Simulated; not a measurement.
# Timings for C4H6Cl2O4Ti: PBE, MP2 and more

C4H6Cl2O4Ti has 17 atoms, and is taken here as neutral and with spin multiplicity 1. A run at the MP2/def2-SVP level (209 basis functions) finished in 6.5 s, on 4 threads of an Arm Neoverse V1, building on an earlier run. Every run below took under a minute.

Neighbour distances include: Ti–Cl 2.19 to 2.20 Å, Ti–O 1.96 to 2.18 Å, Ti–C 2.43 to 2.44 Å, C–O 1.25 to 1.30 Å. Single points, run with an electronic-structure code. Settings: no search from other starts. Each one ran with 4 threads of an Arm Neoverse V1.

| Method | Basis | Energy (hartree) | Correlation energy (hartree) | HOMO–LUMO gap (eV) | Dipole (D) | Wall time | Notes |
| --- | --- | --- | --- | --- | --- | --- | --- |
| PBE-D4 | def2-TZVP (403 functions) | −2226.25699 | – | 3.21 | – | 10 s | started from an earlier run |
| B97M-V | def2-TZVP (403 functions) | −2226.80684 | – | 3.67 | – | 41 s | started from an earlier run |
| r²SCAN-D4 | def2-TZVP (403 functions) | −2227.03189 | – | 3.56 | – | 20 s | started from an earlier run |
| HF | def2-mTZVPP (289 functions) | −2222.28209 | – | – | – | 6.0 s |  |
| HSE06-D4 | def2-TZVP (403 functions) | −2226.28185 | – | 4.69 | 4.22 | 34 s | started from an earlier run; also forces |
| PBE0-D4 | def2-TZVP (403 functions) | −2226.32802 | – | 5.46 | – | 23 s | started from an earlier run |
| MP2 | def2-SVP (209 functions) | −2223.19060 | −1.85405 | – | – | 6.5 s | 23 frozen orbitals; started from an earlier run |

No ratio to PBE-D4/def2-TZVP is drawn for the higher levels, because of different settings or a start from an earlier run.

The MP2/def2-SVP run was launched with `dft run in.yaml --threads 4 --pin off --events-out ev --progress --plain --max-ram 6963MiB`.

Each time is the wall time of a single run on a host shared with other jobs, which makes it rough. The times of the program are those of a development build of December 2026. The results hold for the settings shown, and need not be converged.
